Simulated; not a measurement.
# How long does PBE0 take for V2S?

V2S has 3 atoms, and is taken here as neutral and with spin multiplicity 1. A run at the PBE0-D4/def2-TZVP level (127 basis functions) finished in 64 s, on 4 threads of an Arm Neoverse V1.

Neighbour distances: V–S 2.09 to 2.37 Å. Single points, computed with an electronic-structure code. Settings: def2-TZVP (127 functions). Hardware for each run: 4 threads of an Arm Neoverse V1.

| Method | Energy (hartree) | HOMO–LUMO gap (eV) | Wall time | Notes |
| --- | --- | --- | --- | --- |
| PBE-D4 | −2285.37620 | – | 23 s | no search from other starts; started from an earlier run |
| r²SCAN-D4 | −2285.86811 | 0.05 | 54 s | no search from other starts; started from an earlier run |
| PBE0-D4 | −2285.40519 | 1.87 | 64 s |  |

No ratio to PBE-D4 is drawn for r²SCAN-D4 or PBE0-D4, because of different settings or a start from an earlier run.

The PBE0-D4 run was launched with `dft run in.yaml --threads 4 --pin off --events-out ev --progress --plain --max-ram 3916MiB`.

Times are wall-clock times, each measured once on a shared host, where other jobs can slow it. The times of the program are those of a development build of December 2026. Unless noted, its times include a search for a lower state from other starts. The results hold for the settings shown, and need not be converged.
